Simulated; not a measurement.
# How long does CCSD(T) take for C2H10NSbSi?

C2H10NSbSi (SMILES CC[SiH2][NH][SbH2]) has 15 atoms, and is taken here as neutral and with spin multiplicity 1. A run at the CCSD(T)/def2-SVP level (136 basis functions) finished in 43 s, on 2 threads of an Arm Neoverse V2.

Neighbour distances include: Sb–N 2.05 Å, Si–N 1.74 Å, Si–C 1.88 Å, C–C 1.53 Å. Single points, run with an electronic-structure code. Settings: core potential. Each run used 2 threads of an Arm Neoverse V2.
- MP2 (def2-TZVPP, 325 functions; 12 frozen orbitals): 14 s; energy −665.33538 hartree, correlation energy −1.05146 hartree
- CCSD(T) (def2-SVP, 136 functions; 12 frozen orbitals): 43 s; energy −664.79228 hartree, correlation energy −0.78002 hartree

No cost ratio is given, since the runs differ in settings.

Another geometry was used too. Neighbour distances include: Sb–N 2.03 Å, Si–N 1.72 Å, Si–C 1.90 Å, C–C 1.52 Å. Single point, computed with an electronic-structure code. Settings: def2-SVP (136 functions); no search from other starts; core potential. r²SCAN-D4 took 3.3 s on 2 threads of an Arm Neoverse V2. Result: energy −666.51127 hartree, HOMO–LUMO gap 4.35 eV.

The CCSD(T)/def2-SVP run was launched with `dft run input.yaml --threads 2 --pin off --max-ram 6090MiB --events-out events.jsonl --progress --plain --runs-dir runs`.

Each time is the wall time of a single run on a shared host, where other jobs can slow it. The program was a development build of December 2026, and later builds may differ in speed. Unless noted, its times include a search for a lower state from other starts. The results hold for the settings shown, and need not be converged.
